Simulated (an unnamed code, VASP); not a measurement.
# Timings for GdHf7O16: PBE and r²SCAN

The system is a supercell of composition GdHf7O16 with a charge of −1 per cell. A run at the r²SCAN level (24 atoms, 3×3×3 k mesh) needed 4.2 min in VASP, on one NVIDIA H100 GPU and 4 MPI ranks on an AMD EPYC 7R13 (Zen 3).

Starting cell: 24 atoms, edges of 6.783, 7.335 and 7.335 Å, angles of 90.6°, 116.2° and 116.2°, 11.83 Å³ per atom. Relaxation of the atoms, run with the unnamed code. Further output: populations and fields on a grid. Settings: plane waves to 420 eV with PAW; a 2×2×2 shifted k mesh; spin-polarised; PBE. Result: gap 3.90 eV, net moment 7.00 μB.

Another structure of this composition: 24 atoms, edges of 7.153 Å, angles of 60°, 10.78 Å³ per atom. Single point with forces, stress and populations, run with VASP 6.6.1. Settings: plane waves to 800 eV with PAW (Gd, Hf_pv, O); a 3×3×3 k mesh; spin-polarised. r²SCAN took 4.2 min on one NVIDIA H100 GPU and 4 MPI ranks on an AMD EPYC 7R13 (Zen 3). Result: largest force 2.863 eV/Å, net moment 7.00 μB.

The forces show that the atoms are well away from equilibrium. The time of r²SCAN includes a first step with PBE, which took 2.1 min.

Each step of the r²SCAN run was launched with `mpirun -np 4 vasp_std > vasp.out`.

Times are wall-clock times, each measured once on a host shared with other jobs, which makes it rough. Other jobs may have used the GPU too. The unnamed code was a development build of December 2026. Gaps lie between the cell's highest filled and lowest empty level on the k mesh. Some runs may not have reached the lowest state. The results hold for the settings shown, and need not be converged.
